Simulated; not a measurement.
# How long does CCSDT(Q) take for ZrOF?

ZrOF has 3 atoms, and is taken here as neutral and with spin multiplicity 2. A run at the CCSDT(Q)/def2-SVP level (59 basis functions) needed 65 s, on one NVIDIA H100 GPU and 2 threads of an AMD EPYC 7R13 (Zen 3). Every run below took under five minutes.

Neighbour distances: Zr–F 1.91 Å, Zr–O 2.00 Å. Single points, computed with an electronic-structure code. Settings: def2-SVP (59 functions); core potential.

| Method | Energy (hartree) | Correlation energy (hartree) | Wall time | Hardware | Notes |
| --- | --- | --- | --- | --- | --- |
| BLYP | −221.98881 | – | 11 s | 1 thread, AMD EPYC 7R13 (Zen 3) | unrestricted |
| PBE | −221.86762 | – | 8.5 s | 1 thread, AMD EPYC 7R13 (Zen 3) | unrestricted |
| r²SCAN | −221.95775 | – | 18 s | 1 thread, AMD EPYC 7R13 (Zen 3) | unrestricted |
| HF | −220.72469 | – | 14 s | 1 thread, AMD EPYC 7R13 (Zen 3) | unrestricted |
| B3LYP | −222.02523 | – | 4.2 s | 1 thread, AMD EPYC 7R13 (Zen 3) | unrestricted |
| PBE0 | −221.81629 | – | 4.7 s | 1 thread, AMD EPYC 7R13 (Zen 3) | unrestricted |
| ωB97M-V | −221.86996 | – | 22 s | 1 thread, AMD EPYC 7R13 (Zen 3) | unrestricted |
| B2PLYP | −221.72773 | – | 8.5 s | 1 thread, AMD EPYC 7R13 (Zen 3) | 6 frozen orbitals; unrestricted |
| RPA@PBE | −221.37597 | −0.73629 | 10 s | 1 thread, AMD EPYC 7R13 (Zen 3) | 6 frozen orbitals; unrestricted |
| CCSD(T) | −221.20125 | −0.50388 | 89 s | 1 thread, AMD EPYC 7R13 (Zen 3) | 6 frozen orbitals; restricted open-shell |
| CCSDT(Q) | −221.20109 | −0.50372 | 65 s | 1 × NVIDIA H100 + 2 threads, AMD EPYC 7R13 (Zen 3) | 6 frozen orbitals; restricted open-shell |

No ratio to PBE is drawn for the higher levels, because of different hardware or settings or searches for a lower state. ⟨S²⟩ of the unrestricted determinant reaches 1.66, against 0.75 for a pure spin state. CCSDT(Q) lies 0.16 millihartree above CCSD(T). The T1 diagnostic reaches 0.095, so coupled cluster is less dependable here than usual.

The CCSDT(Q) run was launched with `dft run in.yaml --threads 2 --pin off --events-out ev --progress --plain --max-ram 24576MiB --backend cuda --devices 0, --max-vram 18GiB`.

Each time is the wall time of a single run on a host shared with other jobs, which makes it rough. Other jobs may have used the GPU too. The times of the program are those of a development build of December 2026. Unless noted, its times include a search for a lower state from other starts. Results belong to these settings; their convergence is not shown here.
